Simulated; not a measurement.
# C5H5FO2: results and run times by method

C5H5FO2 (SMILES O=CC1(F)CCC1=O) has 13 atoms, and is taken here as neutral and with spin multiplicity 1. A run at the r²SCAN-D4/def2-SVP level (137 basis functions) took 1.5 s, on 4 threads of an Intel Xeon Platinum 8259CL (Cascade Lake).

Neighbour distances: C–F 1.37 Å, C–O 1.19 to 1.20 Å, C–C 1.50 to 1.56 Å, C–H 1.09 to 1.10 Å. Single points, computed with an electronic-structure code. Each run used 4 threads of an Intel Xeon Platinum 8259CL (Cascade Lake).
- r²SCAN-D4 (def2-SVP, 137 functions; no search from other starts): 1.5 s; energy −443.21646 hartree
- HF (STO-3G, 45 functions): 0.26 s; energy −435.59446 hartree

No ratio is drawn from the two times, since the runs differ in settings.

The r²SCAN-D4/def2-SVP run was launched with `dft run input.yaml --threads 4 --pin off --max-ram 7830MiB --events-out events.jsonl --progress --plain --runs-dir runs`.

Times are wall-clock times, each measured once on a shared host, where other jobs can slow it. The times of the program are those of a development build of December 2026. Unless noted, its times include a search for a lower state from other starts. Results belong to these settings; their convergence is not shown here.
